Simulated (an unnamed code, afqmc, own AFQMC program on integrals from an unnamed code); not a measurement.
# C2H7InN at 10 levels of theory: results, times and hardware

C2H7InN has 11 atoms, and is taken here as neutral and with spin multiplicity 2. A run at the CCSD(T)/def2-QZVPP level (463 basis functions) took 3.3 min in the unnamed code, on one NVIDIA H100 GPU and 1 thread of an AMD EPYC 7R13 (Zen 3).

Neighbour distances: In–N 2.06 Å, C–N 1.44 Å, In–H 1.77 Å, C–H 1.10 to 1.11 Å. Single points, computed with the unnamed code. Settings: unrestricted; core potential. Each run used one NVIDIA H100 GPU and 1 thread of an AMD EPYC 7R13 (Zen 3).

| Method | Basis | Energy (hartree) | Correlation energy (hartree) | Wall time | Notes |
| --- | --- | --- | --- | --- | --- |
| PBE | def2-TZVP (185 functions) | −325.12954 | – | 7.0 s |  |
| r²SCAN | def2-TZVP (185 functions) | −325.29835 | – | 6.0 s |  |
| B3LYP | def2-TZVP (185 functions) | −325.38518 | – | 4.2 s |  |
| PBE0 | def2-TZVP (185 functions) | −325.14363 | – | 3.2 s |  |
| ωB97M-V | def2-TZVP (185 functions) | −325.17760 | – | 7.5 s |  |
| B2PLYP | def2-TZVP (185 functions) | −324.89637 | – | 6.0 s | 12 frozen orbitals |
| CCSD(T) | def2-TZVPP (241 functions) | −324.16587 | −0.69264 | 14 s | 12 frozen orbitals |
| CCSD(T) | def2-QZVPP (463 functions) | −324.20917 | −0.72791 | 3.3 min | 12 frozen orbitals |

No ratio to PBE/def2-TZVP is drawn for the higher levels, because of different settings or searches for a lower state.

The geometry is the same as above. Single point, computed with afqmc (an in-house AFQMC program). Settings: def2-SVP (103 functions); unrestricted; 23 correlated electrons; integrals made beforehand; AFQMC/HF (phaseless, with the HF trial state; statistical error 1.41 millihartree). Result: energy −323.89984 hartree.

Another geometry was used too. Neighbour distances: In–N 2.04 Å, C–N 1.44 Å, In–H 1.76 Å, C–H 1.09 to 1.10 Å. Single points, computed with the unnamed code. Settings: unrestricted; core potential.

| Method | Basis | Energy (hartree) | Correlation energy (hartree) | Dipole (D) | Wall time | Hardware | Notes |
| --- | --- | --- | --- | --- | --- | --- | --- |
| PBE-D4 | def2-TZVPP (241 functions) | −325.13979 | – | 0.53 | 8.0 s | 2 threads, AMD EPYC 7R13 (Zen 3) | also forces |
| MP2 | def2-QZVPP (463 functions) | −324.54860 | −1.06607 | – | 5.5 s | 1 × NVIDIA H100 + 2 threads, AMD EPYC 7R13 (Zen 3) | 7 frozen orbitals |

No ratio is drawn from the two times, since the runs differ in hardware and settings.

The CCSD(T)/def2-QZVPP run was launched with `dft run in.yaml --threads 1 --pin off --events-out ev --progress --plain --max-ram 24576MiB --backend cuda --devices 0, --max-vram 18GiB`.

Times are wall-clock times, each measured once on a shared host, where other jobs can slow it. Other jobs may have used the GPU too. The unnamed code was a development build of December 2026, and later builds may differ in speed. Unless noted, its times include a search for a lower state from other starts. Results belong to these settings; their convergence is not shown here.
